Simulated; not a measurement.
# Be2Br2: results and run times by method

Be2Br2 has 4 atoms, and is taken here as neutral and with spin multiplicity 1. A run at the PBE0-D4/def2-TZVP level (134 basis functions) took 3.7 s, on 4 threads of an Intel Xeon at 2.5 GHz, building on an earlier run. Every run below took under a minute.

Neighbour distances: Be–Br 1.91 to 2.18 Å. Single points, run with an electronic-structure code. Settings: no search from other starts. Hardware for each run: 4 threads of an Intel Xeon at 2.5 GHz.

| Method | Basis | Energy (hartree) | Correlation energy (hartree) | HOMO–LUMO gap (eV) | Wall time | Notes |
| --- | --- | --- | --- | --- | --- | --- |
| PBE-D4 | def2-TZVP (134 functions) | −5176.98823 | – | 1.09 | 2.3 s | started from an earlier run |
| r²SCAN-D4 | def2-TZVP (134 functions) | −5177.77084 | – | 1.33 | 4.2 s | started from an earlier run |
| PBE0-D4 | def2-TZVP (134 functions) | −5177.17716 | – | 2.52 | 3.7 s | started from an earlier run |
| BCCD(T) | STO-3G (46 functions) | −5118.35108 | −0.08668 | – | 21 s | 18 frozen orbitals; unrestricted |

No ratio to PBE-D4/def2-TZVP is drawn for r²SCAN-D4/def2-TZVP, PBE0-D4/def2-TZVP or BCCD(T)/STO-3G, because of different settings or a start from an earlier run. ⟨S²⟩ of the unrestricted determinant reaches 0.63, against 0.00 for a pure spin state. The T1 diagnostic reaches 0.077, so coupled cluster is less dependable here than usual.

The PBE0-D4/def2-TZVP run was launched with `dft run in.yaml --threads 4 --pin off --events-out ev --progress --plain --max-ram 3916MiB`.

Times are wall-clock times, each measured once on a host shared with other jobs, which makes it rough. The program was a development build of December 2026, and later builds may differ in speed. Results belong to these settings; their convergence is not shown here.
